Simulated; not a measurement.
# How long does r²SCAN take for CuBHSO2F?

CuBHSO2F has 7 atoms, and is taken here as neutral and with spin multiplicity 1. A run at the r²SCAN-D4/def2-SVP level (110 basis functions) needed 3.6 s, on 2 threads of an Arm Neoverse V2. Every run below took under ten seconds.

Neighbour distances include: Cu–S 2.96 Å, Cu–O 1.80 Å, S–O 1.55 Å, B–F 1.28 Å. No bond of normal length joins BOF and CuHSO, which come within 2.55 Å. Single points, computed with an electronic-structure code. Each one ran with 2 threads of an Arm Neoverse V2.

| Method | Basis | Energy (hartree) | Wall time | Notes |
| --- | --- | --- | --- | --- |
| r²SCAN-D4 | def2-SVP (110 functions) | −2313.70289 | 3.6 s | no search from other starts |
| HF | STO-3G (48 functions) | −2284.09081 | 2.1 s |  |

No cost ratio is given, since the runs differ in settings.

The r²SCAN-D4/def2-SVP run was launched with `dft run input.yaml --threads 2 --pin off --max-ram 4350MiB --events-out events.jsonl --progress --plain --runs-dir runs`.

Times are wall-clock times, each measured once on a shared host, where other jobs can slow it. The times of the program are those of a development build of December 2026. Unless noted, its times include a search for a lower state from other starts. Results belong to these settings; their convergence is not shown here.
